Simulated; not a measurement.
# Timings for CH3BBrFSi: HF and r²SCAN

CH3BBrFSi has 8 atoms, and is taken here as neutral and with spin multiplicity 1. A run at the r²SCAN-D4/def2-SVP level (107 basis functions) took 2.0 s, on 2 threads of an Arm Neoverse V1.

Neighbour distances include: Si–Br 2.22 Å, Si–F 1.62 Å, B–Si 1.89 Å, B–C 1.45 Å. Single points, computed with an electronic-structure code. Each run used 2 threads of an Arm Neoverse V1.
- r²SCAN-D4 (def2-SVP, 107 functions; no search from other starts): 2.0 s; energy −3027.63762 hartree
- HF (STO-3G, 45 functions): 0.22 s; energy −2991.79020 hartree

No cost ratio is given, since the runs differ in settings.

The r²SCAN-D4/def2-SVP run was launched with `dft run input.yaml --threads 2 --pin off --max-ram 4350MiB --events-out events.jsonl --progress --plain --runs-dir runs`.

Times are wall-clock times, each measured once on a host shared with other jobs, which makes it rough. The program was a development build of December 2026, and later builds may differ in speed. Unless noted, its times include a search for a lower state from other starts. The results hold for the settings shown, and need not be converged.
